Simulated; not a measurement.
# The cost of calculations on Cd26Te27

The system is a supercell of composition Cd26Te27. A run at the HSE06 level (53 atoms, 1×1×1 shifted k mesh) took 80 s, on one NVIDIA H100 GPU and 4 threads of an AMD EPYC 7R13 (Zen 3), building on an earlier run. Every run below took under five minutes.

Cell: 53 atoms, edges of 13.908 Å, angles of 60°, 35.89 Å³ per atom. Single points with forces, computed with an electronic-structure code. Settings: no spin polarisation. Hardware for each run: one NVIDIA H100 GPU and 4 threads of an AMD EPYC 7R13 (Zen 3).

| Method | Basis | k mesh | Gap (eV) | Largest force (eV/Å) | Wall time | Notes |
| --- | --- | --- | --- | --- | --- | --- |
| PBE | PAW (an earlier set), 420 eV | 2×2×2 shifted | none | 0.135 | 20 s | started from an earlier run; also populations and analysis of states |
| r²SCAN | PAW (an earlier set), 500 eV | 2×2×2 shifted | none | 0.320 | 9.6 s |  |
| HSE06 | PAW (an earlier set), 420 eV | 1×1×1 shifted | – | 0.206 | 80 s | started from an earlier run; also populations and analysis of states |

No ratio to PBE is drawn for r²SCAN or HSE06, since the runs differ in settings. At one k point in this cell, the results of HSE06 may be off.

Times are wall-clock times, each measured once on a host shared with other jobs, which makes it rough. Other jobs may have used the GPU too. The times of the program are those of a development build of December 2026. The results hold for the settings shown, and need not be converged.
